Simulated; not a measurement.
# How long does r²SCAN take for Si3H6O?

Si3H6O (SMILES [SiH][SiH2]O[SiH3]) has 10 atoms, and is taken here as neutral and with spin multiplicity 3, which need not be its ground state. A run at the r²SCAN-D4/def2-SVP level (98 basis functions) finished in 8.1 s, on 2 threads of an AMD EPYC (Zen 3). Every run below took under ten seconds.

Neighbour distances: Si–Si 2.26 Å, Si–O 1.61 to 1.64 Å, Si–H 1.46 to 1.48 Å. Single points, run with an electronic-structure code. Settings: unrestricted. Hardware for each run: 2 threads of an AMD EPYC (Zen 3).
- r²SCAN-D4 (def2-SVP, 98 functions; no search from other starts): 8.1 s; energy −946.82620 hartree
- HF (STO-3G, 38 functions): 1.2 s; energy −934.08048 hartree

No cost ratio is given, since the runs differ in settings.

The r²SCAN-D4/def2-SVP run was launched with `dft run input.yaml --threads 2 --pin off --max-ram 4350MiB --events-out events.jsonl --progress --plain --runs-dir runs`.

Times are wall-clock times, each measured once on a host shared with other jobs, which makes it rough. The times of the program are those of a development build of December 2026. Unless noted, its times include a search for a lower state from other starts. The results hold for the settings shown, and need not be converged.
